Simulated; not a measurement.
# C5H9BSi at 3 levels of theory: results, times and hardware

C5H9BSi (SMILES CB1C=CC=C1[SiH3]) has 16 atoms, and is taken here as neutral and with spin multiplicity 1. A run at the CCSD(T)/def2-SVP level (147 basis functions) needed 67 s, on 2 threads of an Arm Neoverse V1.

Neighbour distances include: Si–C 1.86 Å, C–C 1.36 to 1.51 Å, B–C 1.56 to 1.61 Å, Si–H 1.51 Å. Single points, run with an electronic-structure code. Each run used 2 threads of an Arm Neoverse V1.
- MP2 (def2-TZVPP, 354 functions; 11 frozen orbitals): 27 s; energy −509.26643 hartree, correlation energy −1.01961 hartree
- CCSD(T) (def2-SVP, 147 functions; 11 frozen orbitals): 67 s; energy −508.85806 hartree, correlation energy −0.94823 hartree

No ratio is drawn from the two times, since the runs differ in settings.

Another geometry was used too. Neighbour distances include: Si–C 1.87 Å, C–C 1.34 to 1.48 Å, B–C 1.56 to 1.59 Å, Si–H 1.47 Å. Single point, computed with an electronic-structure code. Settings: def2-SVP (147 functions); no search from other starts. r²SCAN-D4 took 4.5 s on 2 threads of an Arm Neoverse V1. Result: energy −509.82457 hartree, HOMO–LUMO gap 2.18 eV.

The CCSD(T)/def2-SVP run was launched with `dft run input.yaml --threads 2 --pin off --max-ram 5220MiB --events-out events.jsonl --progress --plain --runs-dir runs`.

Each time is the wall time of a single run on a shared host, where other jobs can slow it. The program was a development build of December 2026, and later builds may differ in speed. Unless noted, its times include a search for a lower state from other starts. Results belong to these settings; their convergence is not shown here.
